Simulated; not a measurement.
How long does CCSD(T) take for C3H10OSi3?

C3H10OSi3 (SMILES C#C[Si]([SiH3])([SiH3])OC) has 17 atoms, and is taken here as neutral and with spin multiplicity 1. A run at the CCSD(T)/def2-SVP level (160 basis functions) took 3.0 min, on 2 threads of an AMD EPYC (Zen 3). Every run below took under five minutes.

Neighbour distances include: Si–Si 2.34 to 2.35 Å, Si–O 1.67 Å, Si–C 1.84 Å, C–O 1.40 Å. Single points, run with an electronic-structure code. Each one ran with 2 threads of an AMD EPYC (Zen 3).

Method   Basis                       Energy (hartree)  Correlation energy (hartree)  Wall time  Notes
MP2      def2-TZVPP (390 functions)  −1062.25105       −1.08171                      82 s       19 frozen orbitals
CCSD(T)  def2-SVP (160 functions)    −1061.61991       −0.98767                      3.0 min    19 frozen orbitals

No cost ratio is given, since the runs differ in settings.

Another geometry was used too. Neighbour distances include: Si–Si 2.33 Å, Si–O 1.65 Å, Si–C 1.86 Å, C–O 1.39 Å. Single point, computed with an electronic-structure code. Settings: def2-SVP (160 functions); no search from other starts. r²SCAN-D4 took 14 s on 2 threads of an AMD EPYC (Zen 3). Result: energy −1063.37163 hartree, HOMO–LUMO gap 4.82 eV.

The CCSD(T)/def2-SVP run was launched with:
    dft run input.yaml --threads 2 --pin off --max-ram 5220MiB --events-out events.jsonl --progress --plain --runs-dir runs

Each time is the wall time of a single run on a shared host, where other jobs can slow it. The times of the program are those of a development build of December 2026. Unless noted, its times include a search for a lower state from other starts. The results hold for the settings shown, and need not be converged.
